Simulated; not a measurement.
The cost of calculations on C5H6F2OS

C5H6F2OS (SMILES O=S1C=CC(C(F)F)C1) has 15 atoms, and is taken here as neutral and with spin multiplicity 1. A run at the r²SCAN-D4/def2-SVP level (160 basis functions) took 2.8 s, on 4 threads of an Arm Neoverse V1. Every run below took under ten seconds.

Neighbour distances include: S–O 1.46 Å, C–S 1.82 to 1.86 Å, C–F 1.35 to 1.36 Å, C–C 1.32 to 1.53 Å. Single points, run with an electronic-structure code. Each one ran with 4 threads of an Arm Neoverse V1.

Method     Basis                     Energy (hartree)  Wall time  Notes
r²SCAN-D4  def2-SVP (160 functions)  −866.43302        2.8 s      no search from other starts
HF         STO-3G (55 functions)     −853.42083        0.30 s

No ratio is drawn from the two times, since the runs differ in settings.

The r²SCAN-D4/def2-SVP run was launched with:
    dft run input.yaml --threads 4 --pin off --max-ram 7830MiB --events-out events.jsonl --progress --plain --runs-dir runs

Each time is the wall time of a single run on a host shared with other jobs, which makes it rough. The program was a development build of December 2026, and later builds may differ in speed. Unless noted, its times include a search for a lower state from other starts. Results belong to these settings; their convergence is not shown here.
